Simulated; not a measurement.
# What PBE and r²SCAN cost for WBr4F2

The system is a crystal of composition WBr4F2. A run at the r²SCAN level (7 atoms, 6×6×6 k mesh) took 64 s, on 1 thread of an Intel Xeon at 2.5 GHz (Skylake/Cascade Lake). Every run below took under five minutes.

Cell: 7 atoms, space group I4/mmm, edges of 6.924 Å, angles of 112°, 112° and 104.6°, 36.31 Å³ per atom. Single points with forces and stress, computed with an electronic-structure code. Settings: a 6×6×6 k mesh; no spin polarisation. Each one ran with 1 thread of an Intel Xeon at 2.5 GHz (Skylake/Cascade Lake).
- PBE (plane waves to 420 eV with PAW; also bands on a path, DOS, Bader charges and populations): 4.6 min; gap 0.87 eV, pressure 0.0 GPa, largest force 0.003 eV/Å
- r²SCAN (plane waves to 500 eV with PAW): 64 s; gap 1.03 eV, pressure −1.2 GPa, largest force 0.537 eV/Å

No ratio is drawn from the two times, since the runs differ in settings.

The r²SCAN run was launched with `dft run input.yaml --threads 1 --pin off --max-ram 2560MiB --backend cpu --events-out ev --progress --plain --runs-dir out`.

Each time is the wall time of a single run on a host shared with other jobs, which makes it rough. The times of the program are those of a development build of December 2026. Gaps are read on the k mesh, which can miss the band edges. The results hold for the settings shown, and need not be converged.
